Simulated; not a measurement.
# TiO at 10 levels of theory: results, times and hardware

TiO has 2 atoms, and is taken here as neutral and with spin multiplicity 5, which need not be its ground state. A run at the CCSDT(Q)/def2-SVP level (45 basis functions) finished in 1.9 min, on 1 thread of an AMD EPYC 7R13 (Zen 3). Every run below took under five minutes.

Neighbour distances: Ti–O 1.90 Å. Single points, computed with an electronic-structure code. Settings: unrestricted.

| Method | Basis | Energy (hartree) | Correlation energy (hartree) | Wall time | Hardware | Notes |
| --- | --- | --- | --- | --- | --- | --- |
| PBE | def2-SVP (45 functions) | −924.06826 | – | 62 s | 1 thread, AMD EPYC 7R13 (Zen 3) |  |
| r²SCAN | def2-SVP (45 functions) | −924.31391 | – | 61 s | 1 thread, AMD EPYC 7R13 (Zen 3) |  |
| HF | def2-SVP (45 functions) | −923.07814 | – | 3.3 s | 1 thread, AMD EPYC 7R13 (Zen 3) |  |
| B3LYP | def2-SVP (45 functions) | −924.39261 | – | 13 s | 1 thread, AMD EPYC 7R13 (Zen 3) |  |
| HSE06 | def2-SVP (45 functions) | −924.08736 | – | 16 s | 1 thread, AMD EPYC 7R13 (Zen 3) |  |
| PBE0 | def2-SVP (45 functions) | −924.09871 | – | 14 s | 1 thread, AMD EPYC 7R13 (Zen 3) |  |
| B2PLYP | def2-SVP (45 functions) | −924.05845 | – | 20 s | 1 thread, AMD EPYC 7R13 (Zen 3) | 10 frozen orbitals |
| RPA@PBE | def2-SVP (45 functions) | −923.38056 | −0.35161 | 36 s | 1 thread, AMD EPYC 7R13 (Zen 3) | 10 frozen orbitals |
| CCSD(T) | def2-SVP (45 functions) | −923.26712 | −0.18898 | 43 s | 1 thread, AMD EPYC 7R13 (Zen 3) | 10 frozen orbitals |
| CCSD(T) | def2-TZVPP (95 functions) | −923.54509 | −0.25442 | 35 s | 1 × NVIDIA H100 + 2 threads, AMD EPYC 7R13 (Zen 3) | 10 frozen orbitals |
| CCSDT(Q) | def2-SVP (45 functions) | −923.26956 | −0.19141 | 1.9 min | 1 thread, AMD EPYC 7R13 (Zen 3) | 10 frozen orbitals |

No ratio to PBE/def2-SVP is drawn for the higher levels, because of different hardware or settings or searches for a lower state. CCSDT(Q)/def2-SVP lies 2.44 millihartree below CCSD(T)/def2-SVP.

The CCSDT(Q)/def2-SVP run was launched with `dft run in.yaml --threads 1 --pin off --events-out ev --progress --plain --max-ram 4096MiB --backend cpu`.

Each time is the wall time of a single run on a host shared with other jobs, which makes it rough. Other jobs may have used the GPU too. The times of the program are those of a development build of December 2026. Unless noted, its times include a search for a lower state from other starts. Results belong to these settings; their convergence is not shown here.
